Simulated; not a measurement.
# SiAsPH: results and run times by method

SiAsPH (SMILES [PH-][Si]#[As]) has 4 atoms, and is taken here with a charge of −1 and with spin multiplicity 1. A run at the CCSD(T)/def2-SVPD level (94 basis functions) took 16 s, on 1 thread of an AMD EPYC (Zen 3). Every run below took under a minute.

Neighbour distances: Si–As 2.10 Å, Si–P 2.15 Å, P–H 1.44 Å. Single points, run with an electronic-structure code. Each run used 1 thread of an AMD EPYC (Zen 3).
- MP2 (def2-TZVPPD, 167 functions; 19 frozen orbitals): 39 s; energy −2865.01518 hartree, correlation energy −0.53404 hartree
- CCSD(T) (def2-SVPD, 94 functions; 19 frozen orbitals): 16 s; energy −2864.49065 hartree, correlation energy −0.50511 hartree

No ratio is drawn from the two times, since the runs differ in settings.

Another geometry was used too. Neighbour distances: Si–As 2.10 Å, Si–P 2.13 Å, P–H 1.38 Å. Single point, computed with an electronic-structure code. Settings: def2-SVPD (94 functions); no search from other starts. r²SCAN-D4 took 7.8 s on 1 thread of an AMD EPYC (Zen 3). Result: energy −2866.84161 hartree.

A busy host probably lengthened the run of r²SCAN-D4.

The CCSD(T)/def2-SVPD run was launched with `dft run input.yaml --threads 1 --pin off --max-ram 2610MiB --events-out events.jsonl --progress --plain --runs-dir runs`.

Each time is the wall time of a single run on a host shared with other jobs, which makes it rough. The program was a development build of December 2026, and later builds may differ in speed. Unless noted, its times include a search for a lower state from other starts. The results hold for the settings shown, and need not be converged.
